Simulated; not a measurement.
# What LDA and r²SCAN cost for TiSb2

The system is a crystal of composition TiSb2. A run at the r²SCAN level (3 atoms, 10×10×6 k mesh) took 12 s, on 2 threads of an Arm Neoverse V1.

Cell: 3 atoms, space group P-3m1, edges of 3.435, 3.435 and 6.811 Å, angles of 90°, 90° and 120°, 23.20 Å³ per atom. Single points with forces, stress and populations, run with an electronic-structure code. Settings: a 10×10×6 k mesh; no spin polarisation. Hardware for each run: 2 threads of an Arm Neoverse V1.

| Method | Basis | Gap (eV) | Pressure (GPa) | Largest force (eV/Å) | Wall time | Notes |
| --- | --- | --- | --- | --- | --- | --- |
| LDA | PAW, 420 eV | none | −5.5 | 0.262 | 4.2 s |  |
| PBEsol | PAW, 420 eV | none | −3.6 | 0.080 | 4.0 s |  |
| r²SCAN | PAW, 500 eV | none | −0.7 | 0.215 | 12 s | also fields on a grid |

No ratio to LDA is drawn for r²SCAN, since the runs differ in settings.

The r²SCAN run was launched with `dft run input.yaml --threads 2 --pin off --max-ram 2662MiB --backend cpu --events-out ev --progress --plain --runs-dir out`.

Times are wall-clock times, each measured once on a host shared with other jobs, which makes it rough. The program was a development build of December 2026, and later builds may differ in speed. Results belong to these settings; their convergence is not shown here.
